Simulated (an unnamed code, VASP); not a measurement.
# What PBE and r²SCAN cost for RuCu

The system is a crystal of composition RuCu. A relaxation of cell and atoms at the r²SCAN level (2 atoms, 6×6×6 k mesh) took 2.3 min in VASP, with 1 MPI rank on an AMD EPYC 7R43 (Zen 3).

Starting cell: 2 atoms, space group Pm-3m, edges of 2.979 Å, angles of 90°, 13.22 Å³ per atom. Relaxation of cell and atoms, run with VASP 6.6.1. Settings: plane waves to 600 eV with PAW (Cu, Ru_pv); a 6×6×6 k mesh; no spin polarisation. r²SCAN took 2.3 min with 1 MPI rank on an AMD EPYC 7R43 (Zen 3). Result: relaxed volume 12.64 Å³/atom, no gap.

The time of r²SCAN includes a first step with PBE, which took 9.6 s. A busy host probably lengthened the run of r²SCAN.

Starting cell: 2 atoms, space group Pm-3m, edges of 2.961 Å, angles of 90°, 12.98 Å³ per atom. Relaxation of cell and atoms, run with the unnamed code. Further output: populations and fields on a grid. Settings: plane waves to 420 eV with PAW; an 18×18×18 k mesh; spin-polarised; PBE. Result: relaxed volume 12.91 Å³/atom, no gap.

Each step of the r²SCAN run was launched with `mpirun -np 1 vasp_std > vasp.out`.

Times are wall-clock times, each measured once on a shared host, where other jobs can slow it. Some runs may not have reached the lowest state. The results hold for the settings shown, and need not be converged.
